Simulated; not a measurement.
What PBEsol and HSE06 cost for Zn32S31

The system is a supercell of composition Zn32S31 with a charge of −1 per cell. A run at the HSE06 level (63 atoms, 1×1×1 shifted k mesh) finished in 62 s, on one NVIDIA GB300 GPU and 8 threads of an Arm Neoverse V2.

Cell: 63 atoms, edges of 10.713 Å, angles of 90°, 19.51 Å³ per atom. Single point with forces, populations and analysis of states, computed with an electronic-structure code. Settings: plane waves to 420 eV with PAW; a 1×1×1 shifted k mesh; spin-polarised; symmetry off. HSE06 took 62 s on one NVIDIA GB300 GPU and 8 threads of an Arm Neoverse V2. Result: largest force 0.115 eV/Å.

At one k point in this cell, the results of HSE06 may be off.

Starting cell: 63 atoms, edges of 10.713 Å, angles of 90°, 19.51 Å³ per atom. Its atoms' positions may differ from those above. Relaxation of the atoms, run with an electronic-structure code. Further output: populations. Settings: plane waves to 420 eV with PAW; a 1×1×1 shifted k mesh; spin-polarised; symmetry off. PBEsol took 22 s on one NVIDIA GB300 GPU and 8 threads of an Arm Neoverse V2. Result: gap 0.32 eV, net moment 1.00 μB.

The HSE06 run was launched with:
    dft run in.yaml --threads 8 --pin off --max-ram 118750MiB --runs-dir r --events-out ev --progress --plain --backend cuda --devices 0,

Times are wall-clock times, each measured once on a shared host, where other jobs can slow it. Other jobs may have used the GPU too. The program was a development build of December 2026, and later builds may differ in speed. With spin, its times can include a search for a lower state. Gaps lie between the cell's highest filled and lowest empty level on the k mesh. The results hold for the settings shown, and need not be converged.
